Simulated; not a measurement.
# What r²SCAN and CCSD(T) cost for InNH2OCl

InNH2OCl (SMILES N[O][In+][Cl]) has 6 atoms, and is taken here with a charge of +1 and with spin multiplicity 1. A run at the CCSD(T)/def2-TZVP level (161 basis functions) finished in 18 s, on 2 threads of an Intel Xeon 6975P-C (Granite Rapids). Every run below took under a minute.

Neighbour distances: In–Cl 2.32 Å, In–O 2.26 Å, N–O 1.25 Å, N–H 1.02 Å. Single points, run with an electronic-structure code. Settings: core potential. Each one ran with 2 threads of an Intel Xeon 6975P-C (Granite Rapids).
- PBE0 (def2-TZVPD, 197 functions; also forces): 3.9 s; energy −780.99305 hartree, HOMO–LUMO gap 2.82 eV
- CCSD(T) (def2-TZVP, 161 functions; 11 frozen orbitals): 18 s; energy −779.90113 hartree, correlation energy −0.96777 hartree

No ratio is drawn from the two times, since the runs differ in settings.

Another geometry was used too. Neighbour distances: In–Cl 2.37 Å, In–O 2.44 Å, N–O 1.26 Å, N–H 1.02 Å. Single point, run with an electronic-structure code. Settings: def2-SVP (82 functions); no search from other starts; core potential. r²SCAN-D4 took 0.83 s on 2 threads of an Intel Xeon 6975P-C (Granite Rapids). Result: energy −780.94476 hartree, HOMO–LUMO gap 1.42 eV.

The CCSD(T)/def2-TZVP run was launched with `dft run input.yaml --threads 2 --pin off --max-ram 4350MiB --events-out events.jsonl --progress --plain --runs-dir runs`.

Each time is the wall time of a single run on a host shared with other jobs, which makes it rough. The program was a development build of December 2026, and later builds may differ in speed. Unless noted, its times include a search for a lower state from other starts. The results hold for the settings shown, and need not be converged.
